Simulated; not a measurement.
# Si4Se5 at 3 levels of theory: results, times and hardware

Si4Se5 has 9 atoms, and is taken here with a charge of −1 and with spin multiplicity 2. A run at the PBE0-D4/def2-SVP level (232 basis functions) needed 42 s, on 4 threads of an Arm Neoverse V2. Every run below took under a minute.

Neighbour distances: Si–Se 2.19 to 2.59 Å. Single points, computed with an electronic-structure code. Settings: def2-SVP (232 functions); unrestricted; no search from other starts. Each run used 4 threads of an Arm Neoverse V2.

| Method | Energy (hartree) | Wall time | Notes |
| --- | --- | --- | --- |
| PBE-D4 | −13161.86956 | 38 s | started from an earlier run |
| HF | −13153.29961 | 40 s | started from an earlier run |
| PBE0-D4 | −13162.33539 | 42 s |  |

No ratio to PBE-D4 is drawn for PBE0-D4, since the runs differ in settings. The highest filled level lies above zero in at least one run, where the extra charge is then held only by the finite basis.

The PBE0-D4 run was launched with `dft run in.yaml --threads 4 --pin off --events-out ev --progress --plain --max-ram 6963MiB`.

Each time is the wall time of a single run on a shared host, where other jobs can slow it. The program was a development build of December 2026, and later builds may differ in speed. Results belong to these settings; their convergence is not shown here.
